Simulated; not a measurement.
# CH2BNO2 at 11 levels of theory: results, times and hardware

CH2BNO2 has 7 atoms, and is taken here as neutral and with spin multiplicity 1. A run at the CCSD(T)/def2-TZVPP level (183 basis functions) finished in 33 s, on 2 threads of an Intel Xeon Platinum 8581C (Emerald Rapids).

Neighbour distances include: C–O 1.39 Å, B–O 1.33 to 1.44 Å, C–N 1.28 Å, B–N 1.49 Å. Single points, computed with an electronic-structure code. Each run used 2 threads of an Intel Xeon Platinum 8581C (Emerald Rapids).

| Method | Basis | Energy (hartree) | Correlation energy (hartree) | HOMO–LUMO gap (eV) | Dipole (D) | Wall time | Notes |
| --- | --- | --- | --- | --- | --- | --- | --- |
| LDA | def2-TZVPP (183 functions) | −267.39982 | – | 4.31 | – | 0.85 s |  |
| revPBE-D4 | def2-TZVPP (183 functions) | −269.46421 | – | 4.50 | – | 1.1 s |  |
| B97M-V | def2-TZVPP (183 functions) | −269.48908 | – | 5.29 | – | 4.2 s |  |
| r²SCAN-D4 | def2-TZVPP (183 functions) | −269.39070 | – | 5.06 | 0.60 | 2.5 s | also forces |
| HSE06-D4 | def2-TZVPP (183 functions) | −269.21893 | – | 6.30 | – | 1.7 s |  |
| PBE0-D4 | def2-TZVPP (183 functions) | −269.23181 | – | 7.10 | – | 1.4 s |  |
| ωB97X-V | def2-TZVPP (183 functions) | −269.44353 | – | 11.88 | – | 3.6 s |  |
| PBE-QIDH | def2-TZVPP (183 functions) | −269.18731 | – | – | – | 3.0 s | 5 frozen orbitals |
| MP2 | def2-QZVPP (345 functions) | −269.05202 | −0.96975 | – | – | 10 s | 5 frozen orbitals |
| RPA@PBE | def2-TZVPP (183 functions) | −269.39688 | −1.38372 | – | – | 2.7 s | 5 frozen orbitals |
| CCSD(T) | def2-TZVPP (183 functions) | −269.01998 | −0.95008 | – | – | 33 s | 5 frozen orbitals |

On like hardware and at like settings, PBE-QIDH/def2-TZVPP took about 2.7 times as long as revPBE-D4/def2-TZVPP, RPA@PBE/def2-TZVPP about 2.4 times and CCSD(T)/def2-TZVPP about 30 times. No ratio to revPBE-D4/def2-TZVPP is drawn for r²SCAN-D4/def2-TZVPP or MP2/def2-QZVPP, since the runs differ in settings.

The CCSD(T)/def2-TZVPP run was launched with `dft run in.yaml --threads 2 --pin off --events-out ev --progress --plain --max-ram 4352MiB`.

Each time is the wall time of a single run on a shared host, where other jobs can slow it. The times of the program are those of a development build of December 2026. Unless noted, its times include a search for a lower state from other starts. The results hold for the settings shown, and need not be converged.
